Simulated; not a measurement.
What PBE and CCSD(T) cost for BF2

BF2 has 3 atoms, and is taken here as neutral and with spin multiplicity 6, which need not be its ground state. A run at the CCSD(T)/def2-QZVPP level (171 basis functions) took 3.8 min, on 4 threads of an Intel Xeon Platinum 8259CL (Cascade Lake). Every run below took under five minutes.

Neighbour distances: B–F 1.47 Å. Single points, computed with an electronic-structure code. Settings: unrestricted.

Method    Basis                       Energy (hartree)  Correlation energy (hartree)  Wall time  Hardware                                              Notes
BLYP      cc-pVDZ (42 functions)      −223.83056        –                             0.99 s     1 thread, Arm Neoverse V1
PBE       cc-pVDZ (42 functions)      −223.63527        –                             0.93 s     1 thread, Arm Neoverse V1
r²SCAN    cc-pVDZ (42 functions)      −223.75992        –                             33 s       1 thread, Arm Neoverse V1
HF        cc-pVDZ (42 functions)      −222.97835        –                             1.4 s      1 thread, Arm Neoverse V1
B3LYP     cc-pVDZ (42 functions)      −223.83592        –                             5.5 s      1 thread, Arm Neoverse V1
PBE0      cc-pVDZ (42 functions)      −223.62237        –                             4.8 s      1 thread, Arm Neoverse V1
ωB97M-V   cc-pVDZ (42 functions)      −223.76553        –                             24 s       1 thread, Arm Neoverse V1
PBE-QIDH  cc-pVDZ (42 functions)      −223.53829        –                             5.5 s      1 thread, Arm Neoverse V1                             3 frozen orbitals
RPA@PBE   cc-pVDZ (42 functions)      −223.53766        −0.73470                      3.1 s      1 thread, Arm Neoverse V1                             3 frozen orbitals
CCSD(T)   cc-pVDZ (42 functions)      −223.33456        −0.35621                      15 s       1 thread, Arm Neoverse V1                             3 frozen orbitals
CCSD(T)   def2-TZVPP (93 functions)   −223.56027        −0.48423                      27 s       1 × NVIDIA H100 + 2 threads, AMD EPYC 7R13 (Zen 3)    3 frozen orbitals
CCSD(T)   def2-QZVPP (171 functions)  −223.61896        −0.53105                      3.8 min    4 threads, Intel Xeon Platinum 8259CL (Cascade Lake)  3 frozen orbitals
CCSDT(Q)  cc-pVDZ (42 functions)      −223.34461        −0.36625                      1.7 min    1 thread, Arm Neoverse V1                             3 frozen orbitals

No ratio to PBE/cc-pVDZ is drawn for the higher levels, because of different hardware or settings or searches for a lower state. CCSDT(Q)/cc-pVDZ lies 10.05 millihartree below CCSD(T)/cc-pVDZ. The T1 diagnostic reaches 0.060, so coupled cluster is less dependable here than usual.

The CCSD(T)/def2-QZVPP run was launched with:
    dft run in.yaml --threads 4 --pin off --events-out ev --progress --plain --max-ram 9574MiB

Each time is the wall time of a single run on a host shared with other jobs, which makes it rough. Other jobs may have used the GPU too. The program was a development build of December 2026, and later builds may differ in speed. Unless noted, its times include a search for a lower state from other starts. The results hold for the settings shown, and need not be converged.
